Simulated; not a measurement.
# C4H3NO at 2 levels of theory: results, times and hardware

C4H3NO (SMILES N#CC=CC=O) has 9 atoms, and is taken here as neutral and with spin multiplicity 3, which need not be its ground state. A run at the PBE0/def2-TZVPD level (252 basis functions) finished in 17 s, on 2 threads of an Arm Neoverse V1.

Neighbour distances: C–O 1.21 Å, C–N 1.17 Å, C–C 1.35 to 1.47 Å, C–H 1.10 to 1.12 Å. Single point, computed with an electronic-structure code. Settings: def2-TZVPD (252 functions); unrestricted. PBE0 took 17 s on 2 threads of an Arm Neoverse V1. Result: energy −283.82952 hartree.

Another geometry was used too. Neighbour distances: C–O 1.20 Å, C–N 1.15 Å, C–C 1.34 to 1.47 Å, C–H 1.08 to 1.11 Å. Single point, run with an electronic-structure code. Settings: def2-SVP (99 functions); unrestricted; no search from other starts. r²SCAN-D4 took 3.6 s on 2 threads of an Arm Neoverse V1. Result: energy −283.67964 hartree.

The PBE0/def2-TZVPD run was launched with `dft run input.yaml --threads 2 --pin off --max-ram 5220MiB --events-out events.jsonl --progress --plain --runs-dir runs`.

Times are wall-clock times, each measured once on a shared host, where other jobs can slow it. The program was a development build of December 2026, and later builds may differ in speed. Unless noted, its times include a search for a lower state from other starts. The results hold for the settings shown, and need not be converged.
